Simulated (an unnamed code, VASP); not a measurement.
RbZr2P3: results and run times by method

The system is a crystal of composition RbZr2P3. A relaxation of cell and atoms at the r²SCAN+rVV10 level (6 atoms, 12×12×2 k mesh) needed 44 min in VASP, with 1 MPI rank on an Intel Xeon (Emerald Rapids).

Starting cell: 6 atoms, space group P-3m1, edges of 3.760, 3.760 and 10.871 Å, angles of 90°, 90° and 120°, 22.18 Å³ per atom. Relaxation of cell and atoms, run with VASP 6.6.1. Settings: plane waves to 600 eV with PAW (P, Rb_sv, Zr_sv); a 12×12×2 k mesh; no spin polarisation. r²SCAN+rVV10 took 44 min with 1 MPI rank on an Intel Xeon (Emerald Rapids). Result: relaxed volume 23.00 Å³/atom, no gap.

The time of r²SCAN+rVV10 includes a first step with PBE, which took 96 s.

Starting cell: 12 atoms, space group P1, edges of 3.748, 7.518 and 10.852 Å, angles of 88.6°, 91.9° and 119.7°, 22.13 Å³ per atom. Relaxation of cell and atoms, computed with the unnamed code. Settings: plane waves to 420 eV with PAW; a 6×6×2 k mesh; no spin polarisation; PBEsol. Result: relaxed volume 22.19 Å³/atom, no gap.

Each step of the r²SCAN+rVV10 run was launched with:
    mpirun -np 1 vasp_std > vasp.out

Each time is the wall time of a single run on a shared host, where other jobs can slow it. The unnamed code was a development build of December 2026. The results hold for the settings shown, and need not be converged.
